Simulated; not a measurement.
# How long does HSE06 take for Ca31MgO32?

The system is a supercell of composition Ca31MgO32 with a charge of −1 per cell. A run at the HSE06 level (64 atoms, 1×1×1 shifted k mesh) took 88 s, on one NVIDIA GB300 GPU and 8 threads of an Arm Neoverse V2. Every run below took under five minutes.

Cell: 64 atoms, edges of 9.535 Å, angles of 90°, 13.55 Å³ per atom. Single point with forces, populations and analysis of states, computed with an electronic-structure code. Settings: plane waves to 420 eV with PAW; a 1×1×1 shifted k mesh; spin-polarised; symmetry off. HSE06 took 88 s on one NVIDIA GB300 GPU and 8 threads of an Arm Neoverse V2. Result: gap 0.30 eV, largest force 0.101 eV/Å, net moment 1.00 μB.

At one k point in this cell, the results of HSE06 may be off.

Starting cell: 64 atoms, edges of 9.535 Å, angles of 90°, 13.55 Å³ per atom. Its atoms' positions may differ from those above. Relaxation of the atoms, run with an electronic-structure code. Further output: populations. Settings: plane waves to 420 eV with PAW; a 1×1×1 shifted k mesh; spin-polarised; symmetry off. PBEsol took 6.6 s on one NVIDIA GB300 GPU and 8 threads of an Arm Neoverse V2. Result: no gap, net moment 0.98 μB.

The HSE06 run was launched with `dft run in.yaml --threads 8 --pin off --max-ram 118750MiB --runs-dir r --events-out ev --progress --plain --backend cuda --devices 0,`.

Times are wall-clock times, each measured once on a shared host, where other jobs can slow it. Other jobs may have used the GPU too. The times of the program are those of a development build of December 2026. With spin, its times can include a search for a lower state. Gaps lie between the cell's highest filled and lowest empty level on the k mesh. The 1×1×1 mesh is coarse, and a denser one would cost more. Results belong to these settings; their convergence is not shown here.
